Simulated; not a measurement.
# The cost of calculations on C2H2O3

C2H2O3 (SMILES O=COC=O) has 7 atoms, and is taken here as neutral and with spin multiplicity 1. A run at the CCSD(T)/def2-TZVPP level (183 basis functions) needed 71 s, on 2 threads of an Arm Neoverse V1. Every run below took under five minutes.

Neighbour distances: C–O 1.18 to 1.37 Å, C–H 1.10 Å. Single points, computed with an electronic-structure code. Each one ran with 2 threads of an Arm Neoverse V1.

| Method | Basis | Energy (hartree) | Correlation energy (hartree) | HOMO–LUMO gap (eV) | Dipole (D) | Wall time | Notes |
| --- | --- | --- | --- | --- | --- | --- | --- |
| BLYP-D4 | def2-TZVPP (183 functions) | −303.17133 | – | 4.24 | – | 1.8 s |  |
| revPBE-D4 | def2-TZVPP (183 functions) | −303.13767 | – | 4.25 | – | 1.8 s |  |
| B97M-V | def2-TZVPP (183 functions) | −303.13947 | – | 5.07 | – | 8.0 s |  |
| r²SCAN-D4 | def2-TZVPP (183 functions) | −303.05701 | – | 4.78 | 3.22 | 4.1 s | also forces |
| HSE06-D4 | def2-TZVPP (183 functions) | −302.86616 | – | 6.22 | – | 2.5 s |  |
| PBE0-D4 | def2-TZVPP (183 functions) | −302.88008 | – | 7.02 | – | 2.3 s |  |
| r²SCANh-D4 | def2-TZVPP (183 functions) | −303.03562 | – | 5.83 | – | 3.8 s |  |
| PBE-QIDH | def2-TZVPP (183 functions) | −302.82794 | – | – | – | 4.7 s | 5 frozen orbitals |
| MP2 | def2-QZVPP (345 functions) | −302.69856 | −1.07114 | – | – | 15 s | 5 frozen orbitals |
| RPA@PBE | def2-TZVPP (183 functions) | −303.06788 | −1.51975 | – | – | 4.1 s | 5 frozen orbitals |
| CCSD(T) | def2-TZVPP (183 functions) | −302.65807 | −1.04412 | – | – | 71 s | 5 frozen orbitals |

On like hardware and at like settings, PBE-QIDH/def2-TZVPP took about 2.6 times as long as BLYP-D4/def2-TZVPP, RPA@PBE/def2-TZVPP about 2.3 times and CCSD(T)/def2-TZVPP about 39 times. No ratio to BLYP-D4/def2-TZVPP is drawn for r²SCAN-D4/def2-TZVPP or MP2/def2-QZVPP, since the runs differ in settings.

The CCSD(T)/def2-TZVPP run was launched with `dft run in.yaml --threads 2 --pin off --events-out ev --progress --plain --max-ram 4352MiB`.

Times are wall-clock times, each measured once on a host shared with other jobs, which makes it rough. The program was a development build of December 2026, and later builds may differ in speed. Unless noted, its times include a search for a lower state from other starts. Results belong to these settings; their convergence is not shown here.
